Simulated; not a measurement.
# How long does r²SCAN take for C4H8BrFO?

C4H8BrFO (SMILES COCC(Br)CF) has 15 atoms, and is taken here as neutral and with spin multiplicity 1. A run at the r²SCAN-D4/def2-SVP level (156 basis functions) needed 2.0 s, on 4 threads of an Arm Neoverse V2. Every run below took under ten seconds.

Neighbour distances include: C–Br 1.96 Å, C–F 1.37 Å, C–O 1.41 Å, C–C 1.52 Å. Single points, run with an electronic-structure code. Hardware for each run: 4 threads of an Arm Neoverse V2.

| Method | Basis | Energy (hartree) | Wall time | Notes |
| --- | --- | --- | --- | --- |
| r²SCAN-D4 | def2-SVP (156 functions) | −2905.69335 | 2.0 s | no search from other starts |
| HF | STO-3G (56 functions) | −2870.82612 | 0.22 s |  |

No cost ratio is given, since the runs differ in settings.

The r²SCAN-D4/def2-SVP run was launched with `dft run input.yaml --threads 4 --pin off --max-ram 7830MiB --events-out events.jsonl --progress --plain --runs-dir runs`.

Each time is the wall time of a single run on a host shared with other jobs, which makes it rough. The times of the program are those of a development build of December 2026. Unless noted, its times include a search for a lower state from other starts. The results hold for the settings shown, and need not be converged.
